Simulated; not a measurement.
# ZrBr3 at 2 levels of theory: results, times and hardware

The system is a crystal of composition ZrBr3. A run at the r²SCAN level (8 atoms, 6×6×10 k mesh) finished in 44 s, on 1 thread of an Intel Xeon 6975P-C (Granite Rapids).

Starting cell: 8 atoms, space group P6_3/m, edges of 10.182, 10.182 and 3.469 Å, angles of 90°, 90° and 120°, 38.93 Å³ per atom. Relaxation of cell and atoms, run with an electronic-structure code. Settings: plane waves to 420 eV with PAW; a 6×6×10 k mesh; no spin polarisation. PBE took 2.6 min on 1 thread of an Intel Xeon 6975P-C (Granite Rapids). Result: relaxed volume 43.63 Å³/atom, no gap.

Another cell: 8 atoms, space group P6_3/m, edges of 10.876, 10.876 and 3.407 Å, angles of 90°, 90° and 120°, 43.63 Å³ per atom. Single point with forces and stress, computed with an electronic-structure code. Settings: plane waves to 500 eV with PAW; a 6×6×10 k mesh; no spin polarisation. r²SCAN took 44 s on 1 thread of an Intel Xeon 6975P-C (Granite Rapids). Result: no gap, pressure −0.4 GPa, largest force 0.028 eV/Å.

The r²SCAN run was launched with `dft run input.yaml --threads 1 --pin off --max-ram 2560MiB --backend cpu --events-out ev --progress --plain --runs-dir out`.

Each time is the wall time of a single run on a shared host, where other jobs can slow it. The times of the program are those of a development build of December 2026. The results hold for the settings shown, and need not be converged.
